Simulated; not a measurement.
# What PBE and CCSD(T) cost for C3H5O

C3H5O has 9 atoms, and is taken here with a charge of +1 and with spin multiplicity 1. A run at the CCSD(T)/def2-TZVPP level (194 basis functions) needed 57 s, on 2 threads of an Arm Neoverse V2. Every run below took under a minute.

Neighbour distances: C–O 1.29 Å, C–C 1.21 Å, O–H 0.97 Å, C–H 1.07 to 1.09 Å. No bond of normal length joins C2H2 and CH3O, which come within 2.13 Å. Single points, computed with an electronic-structure code. Settings: def2-TZVPP (194 functions). Each one ran with 2 threads of an Arm Neoverse V2.
- PBE-D4: 1.8 s; energy −191.99022 hartree
- r²SCAN-D4: 3.4 s; energy −192.11150 hartree
- B3LYP-D4: 2.7 s; energy −192.23398 hartree
- PBE0-D4: 2.4 s; energy −191.99502 hartree, HOMO–LUMO gap 7.71 eV
- ωB97M-V: 7.5 s; energy −192.14098 hartree
- CCSD(T) (4 frozen orbitals): 57 s; energy −191.83197 hartree, correlation energy −0.76012 hartree

With matching settings and hardware, r²SCAN-D4 took about 1.9 times as long as PBE-D4, ωB97M-V about 4.3 times and CCSD(T) about 33 times.

The CCSD(T) run was launched with `dft run in.yaml --threads 2 --pin off --events-out ev --progress --plain --max-ram 4352MiB`.

Each time is the wall time of a single run on a host shared with other jobs, which makes it rough. The program was a development build of December 2026, and later builds may differ in speed. Unless noted, its times include a search for a lower state from other starts. The results hold for the settings shown, and need not be converged.
